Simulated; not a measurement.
# Timings for BSiNH4ClF: LDA, CCSD(T) and more

BSiNH4ClF (SMILES N[SiH](Cl)BF) has 9 atoms, and is taken here as neutral and with spin multiplicity 1. A run at the CCSD(T)/def2-TZVPP level (233 basis functions) finished in 4.5 min, on 4 threads of an AMD EPYC 7571.

Neighbour distances include: Si–Cl 2.09 Å, Si–N 1.70 Å, B–Si 2.03 Å, B–F 1.32 Å. Single points, computed with an electronic-structure code. Each one ran with 4 threads of an AMD EPYC 7571.

| Method | Basis | Energy (hartree) | Correlation energy (hartree) | HOMO–LUMO gap (eV) | Dipole (D) | Wall time | Notes |
| --- | --- | --- | --- | --- | --- | --- | --- |
| LDA | def2-TZVPP (233 functions) | −927.73295 | – | 3.60 | – | 3.4 s |  |
| revPBE-D4 | def2-TZVPP (233 functions) | −931.57689 | – | 3.84 | – | 6.0 s |  |
| B97M-V | def2-TZVPP (233 functions) | −931.53714 | – | 4.33 | – | 20 s |  |
| r²SCAN-D4 | def2-TZVPP (233 functions) | −931.62127 | – | 4.36 | 1.87 | 11 s | also forces |
| HSE06-D4 | def2-TZVPP (233 functions) | −931.27882 | – | 5.31 | – | 8.6 s |  |
| LC-ωPBE | def2-TZVPP (233 functions) | −931.44029 | – | 11.16 | – | 7.0 s |  |
| PBE0-D4 | def2-TZVPP (233 functions) | −931.30220 | – | 6.10 | – | 7.5 s |  |
| B2PLYP | def2-TZVPP (233 functions) | −931.39523 | – | – | – | 12 s | 13 frozen orbitals |
| MP2 | def2-QZVPP (431 functions) | −930.53502 | −0.93901 | – | – | 52 s | 13 frozen orbitals |
| RPA@PBE | def2-TZVPP (233 functions) | −930.91547 | −1.41221 | – | – | 12 s | 13 frozen orbitals |
| CCSD(T) | def2-TZVPP (233 functions) | −930.50688 | −0.94114 | – | – | 4.5 min | 13 frozen orbitals |

On like hardware and at like settings, B2PLYP/def2-TZVPP took about 3.6 times as long as LDA/def2-TZVPP, RPA@PBE/def2-TZVPP about 3.4 times and CCSD(T)/def2-TZVPP about 80 times. No ratio to LDA/def2-TZVPP is drawn for r²SCAN-D4/def2-TZVPP or MP2/def2-QZVPP, since the runs differ in settings.

The CCSD(T)/def2-TZVPP run was launched with `dft run in.yaml --threads 4 --pin off --events-out ev --progress --plain --max-ram 10444MiB`.

Times are wall-clock times, each measured once on a shared host, where other jobs can slow it. The times of the program are those of a development build of December 2026. Unless noted, its times include a search for a lower state from other starts. Results belong to these settings; their convergence is not shown here.
